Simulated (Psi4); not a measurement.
The cost of calculations on C3H3N

C3H3N has 7 atoms, and is taken here with a charge of +1 and with spin multiplicity 2. A run at the CCSD/6-311+G** level (106 basis functions) took 2.3 min in Psi4, on 1 thread of an Intel Xeon 6975P-C (Granite Rapids). Every run below took under five minutes.

Neighbour distances: C–N 1.17 to 1.36 Å, C–C 1.33 Å, C–H 1.07 to 1.08 Å. Single points, computed with Psi4 1.11. Settings: unrestricted.

Method  Basis                      Energy (hartree)  Correlation energy (hartree)  Wall time  Hardware                                               Notes
HF      3-21G (42 functions)       −168.43566        –                             2.3 s      1 thread, Intel Xeon Platinum 8488C (Sapphire Rapids)  also forces
B3LYP   6-31G* (66 functions)      −170.41854        –                             31 s       1 thread, Intel Xeon Platinum 8488C (Sapphire Rapids)  Cartesian functions; also forces
HSE06   6-311+G** (106 functions)  −170.26105        –                             88 s       1 thread, Intel Xeon Platinum 8488C (Sapphire Rapids)  also forces
CCSD    6-311+G** (106 functions)  −169.95952        −0.54162                      2.3 min    1 thread, Intel Xeon 6975P-C (Granite Rapids)          4 frozen orbitals

No ratio to HF/3-21G is drawn for B3LYP/6-31G*, HSE06/6-311+G** or CCSD/6-311+G**, since the runs differ in hardware or settings. ⟨S²⟩ of the unrestricted determinant reaches 1.53, against 0.75 for a pure spin state. The T1 diagnostic reaches 0.085, so coupled cluster is less dependable here than usual.

The CCSD/6-311+G** run was launched with:
    python run.py

Each time is the wall time of a single run on a shared host, where other jobs can slow it. Results belong to these settings; their convergence is not shown here.
